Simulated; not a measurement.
# How long does r²SCAN take for RbAu3Se2?

The system is a crystal of composition RbAu3Se2. A relaxation of cell and atoms at the r²SCAN level (6 atoms, 6×6×6 k mesh) finished in 4.0 min, on 1 thread of an Arm Neoverse V1. Every run below took under five minutes.

Starting cell: 6 atoms, space group P-3m1, edges of 6.227, 6.227 and 5.304 Å, angles of 90°, 90° and 120°, 29.69 Å³ per atom. Relaxations of cell and atoms, computed with an electronic-structure code. Settings: a 6×6×6 k mesh; no spin polarisation. Each one ran with 1 thread of an Arm Neoverse V1.

| Method | Basis | Relaxed volume (Å³/atom) | Gap (eV) | Wall time |
| --- | --- | --- | --- | --- |
| PBE | PAW, 420 eV | 32.21 | 1.77 | 3.0 min |
| r²SCAN | PAW, 500 eV | 29.64 | 1.83 | 4.0 min |

No cost ratio is given, since the runs differ in settings.

The r²SCAN run was launched with `dft run input.yaml --threads 1 --pin off --max-ram 2560MiB --backend cpu --events-out ev --progress --plain --runs-dir out`.

Each time is the wall time of a single run on a host shared with other jobs, which makes it rough. The program was a development build of December 2026, and later builds may differ in speed. Gaps are read on the k mesh, which can miss the band edges. The results hold for the settings shown, and need not be converged.
